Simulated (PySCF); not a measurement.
# Timings for C4H3BCl2FO: ωB97X and PBE0

C4H3BCl2FO (SMILES F[B-](Cl)(Cl)c1ccco1) has 12 atoms, and is taken here with a charge of −1 and with spin multiplicity 1. An NMR calculation at the PBE0/pcSseg-1 level (182 basis functions) took 17 s in PySCF, on 1 thread of an Arm Neoverse V2.

Neighbour distances include: B–Cl 1.91 Å, B–F 1.39 Å, C–O 1.34 to 1.37 Å, C–C 1.37 to 1.43 Å. NMR calculation, computed with PySCF 2.14.0 (with in-house routines). Settings: pcSseg-1 (182 functions); density fitting. PBE0 took 17 s on 1 thread of an Arm Neoverse V2. Result: mean C shielding 47.9 ppm, mean H shielding 24.85 ppm, HOMO–LUMO gap 6.64 eV.

The geometry is the same as above. Single point, run with PySCF 2.14.0 (with in-house routines). Settings: ma-def2-SVP (185 functions); density fitting. ωB97X-D3(BJ) took 10 s on 1 thread of an Arm Neoverse V2. Result: energy −1274.35949 hartree, HOMO–LUMO gap 9.41 eV.

Each time is the wall time of a single run on a host shared with other jobs, which makes it rough. Results belong to these settings; their convergence is not shown here.
